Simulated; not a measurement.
# Se3: results and run times by method

Se3 has 3 atoms, and is taken here as neutral and with spin multiplicity 5, which need not be its ground state. A run at the RPA@PBE/def2-TZVP level (144 basis functions) finished in 13 s, on 4 threads of an Arm Neoverse V1, building on an earlier run. Every run below took under five minutes.

Neighbour distances: Se–Se 2.41 Å. Single points, run with an electronic-structure code. Settings: unrestricted; no search from other starts. Hardware for each run: 4 threads of an Arm Neoverse V1.

| Method | Basis | Energy (hartree) | Correlation energy (hartree) | Wall time | Notes |
| --- | --- | --- | --- | --- | --- |
| BLYP-D4 | def2-TZVP (144 functions) | −7204.73638 | – | 8.5 s | started from an earlier run |
| PBE-D4 | def2-TZVP (144 functions) | −7203.53463 | – | 9.0 s | started from an earlier run |
| r²SCAN-D4 | def2-TZVP (144 functions) | −7204.56874 | – | 14 s | started from an earlier run |
| HF | STO-3G (54 functions) | −7120.62255 | – | 1.1 s |  |
| B3LYP-D4 | def2-TZVP (144 functions) | −7204.70839 | – | 20 s | started from an earlier run |
| PBE0-D4 | def2-TZVP (144 functions) | −7203.74751 | – | 20 s | started from an earlier run |
| ωB97X-V | def2-TZVP (144 functions) | −7203.90514 | – | 65 s | started from an earlier run |
| B2PLYP | def2-TZVP (144 functions) | −7203.45750 | – | 13 s | 27 frozen orbitals; started from an earlier run |
| MP2 | def2-TZVP (144 functions) | −7200.22229 | −0.72612 | 6.0 s | 27 frozen orbitals; started from an earlier run |
| RPA@PBE | def2-TZVP (144 functions) | −7200.56691 | −1.15474 | 13 s | 27 frozen orbitals; started from an earlier run |

No ratio to PBE-D4/def2-TZVP is drawn for the higher levels, because of a start from an earlier run.

The RPA@PBE/def2-TZVP run was launched with `dft run in.yaml --threads 4 --pin off --events-out ev --progress --plain --max-ram 3916MiB`.

Times are wall-clock times, each measured once on a shared host, where other jobs can slow it. The times of the program are those of a development build of December 2026. The results hold for the settings shown, and need not be converged.
